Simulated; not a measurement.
# The cost of calculations on C2H4InN

C2H4InN (SMILES C#[C][InH][NH2]) has 8 atoms, and is taken here as neutral and with spin multiplicity 1. A run at the CCSD(T)/def2-TZVPP level (199 basis functions) took 1.9 min, on 2 threads of an Arm Neoverse V1.

Neighbour distances include: In–N 2.00 Å, In–C 2.09 Å, C–C 1.21 Å, In–H 1.70 Å. Single points, run with an electronic-structure code. Settings: core potential. Hardware for each run: 2 threads of an Arm Neoverse V1.

| Method | Basis | Energy (hartree) | Correlation energy (hartree) | HOMO–LUMO gap (eV) | Dipole (D) | Wall time | Notes |
| --- | --- | --- | --- | --- | --- | --- | --- |
| BLYP-D4 | def2-TZVPP (199 functions) | −323.40694 | – | 3.77 | – | 2.6 s |  |
| revPBE-D4 | def2-TZVPP (199 functions) | −323.51165 | – | 3.87 | – | 2.4 s |  |
| B97M-V | def2-TZVPP (199 functions) | −323.48061 | – | 4.15 | – | 12 s |  |
| r²SCAN-D4 | def2-TZVPP (199 functions) | −323.47727 | – | 4.30 | 0.76 | 5.5 s | also forces |
| HSE06-D4 | def2-TZVPP (199 functions) | −323.31540 | – | 5.07 | – | 3.4 s |  |
| PBE0-D4 | def2-TZVPP (199 functions) | −323.32454 | – | 5.84 | – | 3.1 s |  |
| r²SCANh-D4 | def2-TZVPP (199 functions) | −323.45564 | – | 5.04 | – | 5.5 s |  |
| B2PLYP | def2-TZVPP (199 functions) | −323.16378 | – | – | – | 6.5 s | 7 frozen orbitals |
| MP2 | def2-QZVPP (373 functions) | −322.74895 | −1.02906 | – | – | 20 s | 7 frozen orbitals |
| RPA@PBE | def2-TZVPP (199 functions) | −322.89883 | −1.23741 | – | – | 7.5 s | 7 frozen orbitals |
| CCSD(T) | def2-TZVPP (199 functions) | −322.56611 | −0.85377 | – | – | 1.9 min | 7 frozen orbitals |

With matching settings and hardware, B2PLYP/def2-TZVPP took about 2.5 times as long as BLYP-D4/def2-TZVPP, RPA@PBE/def2-TZVPP about 2.9 times and CCSD(T)/def2-TZVPP about 45 times. No ratio to BLYP-D4/def2-TZVPP is drawn for r²SCAN-D4/def2-TZVPP or MP2/def2-QZVPP, since the runs differ in settings.

Neighbour distances at the start include: In–N 2.03 Å, In–C 2.11 Å, C–C 1.23 Å, In–H 1.72 Å. Geometry optimisations, run with an electronic-structure code. Settings: core potential.

| Method | Basis | Energy (hartree) | Dipole (D) | Wall time | Hardware |
| --- | --- | --- | --- | --- | --- |
| r²SCAN-D4 | def2-SVP (88 functions) | −323.30367 | 1.00 | 49 s | 1 thread, Arm Neoverse V2 |
| PBE0-D4 | def2-TZVP (167 functions) | −323.32222 | 0.71 | 50 s | 2 threads, Arm Neoverse V1 |

No ratio is drawn from the two times, since the runs differ in hardware and settings.

The CCSD(T)/def2-TZVPP run was launched with `dft run in.yaml --threads 2 --pin off --events-out ev --progress --plain --max-ram 4352MiB`.

Each time is the wall time of a single run on a host shared with other jobs, which makes it rough. The program was a development build of December 2026, and later builds may differ in speed. Unless noted, its times include a search for a lower state from other starts. The results hold for the settings shown, and need not be converged.
